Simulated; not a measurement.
# La8Al8CO24: results and run times by method

The system is a supercell of composition La8Al8CO24 with a charge of −1 per cell. A run at the HSE06 level (41 atoms, 1×1×1 shifted k mesh) finished in 2.3 min, on 8 threads of an Intel Xeon Platinum 8488C (Sapphire Rapids). Every run below took under five minutes.

Cell: 41 atoms, edges of 7.544 Å, angles of 90°, 10.47 Å³ per atom. Single point with forces, populations and analysis of states, run with an electronic-structure code. Settings: plane waves to 420 eV with PAW; a 1×1×1 shifted k mesh; spin-polarised; symmetry off. HSE06 took 2.3 min on 8 threads of an Intel Xeon Platinum 8488C (Sapphire Rapids). Result: gap 2.16 eV, largest force 0.288 eV/Å, net moment 1.00 μB.

Starting cell: 41 atoms, edges of 7.544 Å, angles of 90°, 10.47 Å³ per atom. Its atoms' positions may differ from those above. Relaxation of the atoms, computed with an electronic-structure code. Further output: populations. Settings: plane waves to 420 eV with PAW; a 1×1×1 shifted k mesh; spin-polarised; symmetry off. PBEsol took 3.1 min on 8 threads of an Arm Neoverse V1. Result: gap 0.60 eV, net moment 1.00 μB.

The HSE06 run was launched with `dft run in.yaml --threads 8 --pin off --max-ram 13300MiB --runs-dir r --events-out ev --progress --plain`.

Each time is the wall time of a single run on a shared host, where other jobs can slow it. The times of the program are those of a development build of December 2026. With spin, its times can include a search for a lower state. Gaps lie between the cell's highest filled and lowest empty level on the k mesh. The 1×1×1 mesh is coarse, and a denser one would cost more. The results hold for the settings shown, and need not be converged.
